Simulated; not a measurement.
# Timings for C3H3B: HF and r²SCAN

C3H3B (SMILES [CH+]=C1B[CH]1) has 7 atoms, and is taken here with a charge of +1 and with spin multiplicity 2. A run at the r²SCAN-D4/def2-SVP level (71 basis functions) needed 4.5 s, on 1 thread of an AMD EPYC (Zen 3). Every run below took under ten seconds.

Neighbour distances: C–C 1.23 to 1.40 Å, B–C 1.43 to 1.79 Å, C–H 1.06 to 1.07 Å, B–H 1.15 Å. Single points, run with an electronic-structure code. Settings: unrestricted. Each run used 1 thread of an AMD EPYC (Zen 3).
- r²SCAN-D4 (def2-SVP, 71 functions; no search from other starts): 4.5 s; energy −140.31979 hartree
- HF (STO-3G, 23 functions): 0.41 s; energy −137.93015 hartree

No ratio is drawn from the two times, since the runs differ in settings. ⟨S²⟩ of the unrestricted determinant reaches 1.09, against 0.75 for a pure spin state.

The r²SCAN-D4/def2-SVP run was launched with `dft run input.yaml --threads 1 --pin off --max-ram 2610MiB --events-out events.jsonl --progress --plain --runs-dir runs`.

Each time is the wall time of a single run on a host shared with other jobs, which makes it rough. The program was a development build of December 2026, and later builds may differ in speed. Unless noted, its times include a search for a lower state from other starts. The results hold for the settings shown, and need not be converged.
